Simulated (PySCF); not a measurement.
Timings for C6H9BSSi: WP04 and PBE0

C6H9BSSi (SMILES [SiH3]SC1=CC=CC=CB1) has 18 atoms, and is taken here as neutral and with spin multiplicity 1. An NMR calculation at the PBE0/pcSseg-1 level (212 basis functions) finished in 38 s in PySCF, on 1 thread of an Intel Xeon Platinum 8488C (Sapphire Rapids). Every run below took under a minute.

Neighbour distances include: Si–S 2.16 Å, C–S 1.77 Å, C–C 1.38 to 1.41 Å, B–C 1.51 to 1.53 Å. NMR calculations, computed with PySCF 2.14.0 (with in-house routines). Settings: pcSseg-1 (212 functions); density fitting. Each run used 1 thread of an Intel Xeon Platinum 8488C (Sapphire Rapids).

Method  Mean C shielding (ppm)  Mean H shielding (ppm)  HOMO–LUMO gap (eV)  Wall time  Notes
PBE0    29.7                    24.46                   4.37                38 s       continuum solvent, tetrahydrofuran
WP04    20.2                    25.49                   3.49                38 s

No ratio is drawn from the two times, since the runs differ in settings.

Each time is the wall time of a single run on a host shared with other jobs, which makes it rough. Results belong to these settings; their convergence is not shown here.
